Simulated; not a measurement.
# The cost of calculations on C5H9BO2

C5H9BO2 (SMILES O=CC1CC2[BH2-][O+]2C1) has 17 atoms, and is taken here as neutral and with spin multiplicity 1. A run at the CCSD(T)/def2-SVP level (157 basis functions) finished in 35 s, on 2 threads of an Intel Xeon 6975P-C (Granite Rapids).

Neighbour distances include: C–O 1.20 to 1.52 Å, B–O 1.68 Å, C–C 1.52 to 1.55 Å, B–C 1.57 Å. Single points, run with an electronic-structure code. Each run used 2 threads of an Intel Xeon 6975P-C (Granite Rapids).
- MP2 (def2-TZVPP, 374 functions; 8 frozen orbitals): 16 s; energy −370.47684 hartree, correlation energy −1.40051 hartree
- CCSD(T) (def2-SVP, 157 functions; 8 frozen orbitals): 35 s; energy −369.89625 hartree, correlation energy −1.24211 hartree

No cost ratio is given, since the runs differ in settings.

Another geometry was used too. Neighbour distances include: C–O 1.20 to 1.46 Å, B–O 1.58 Å, C–C 1.50 to 1.54 Å, B–C 1.56 Å. Single point, computed with an electronic-structure code. Settings: def2-SVP (157 functions); no search from other starts. r²SCAN-D4 took 2.0 s on 2 threads of an Intel Xeon 6975P-C (Granite Rapids). Result: energy −370.70426 hartree, HOMO–LUMO gap 4.43 eV.

The CCSD(T)/def2-SVP run was launched with `dft run input.yaml --threads 2 --pin off --max-ram 5220MiB --events-out events.jsonl --progress --plain --runs-dir runs`.

Each time is the wall time of a single run on a host shared with other jobs, which makes it rough. The times of the program are those of a development build of December 2026. Unless noted, its times include a search for a lower state from other starts. The results hold for the settings shown, and need not be converged.
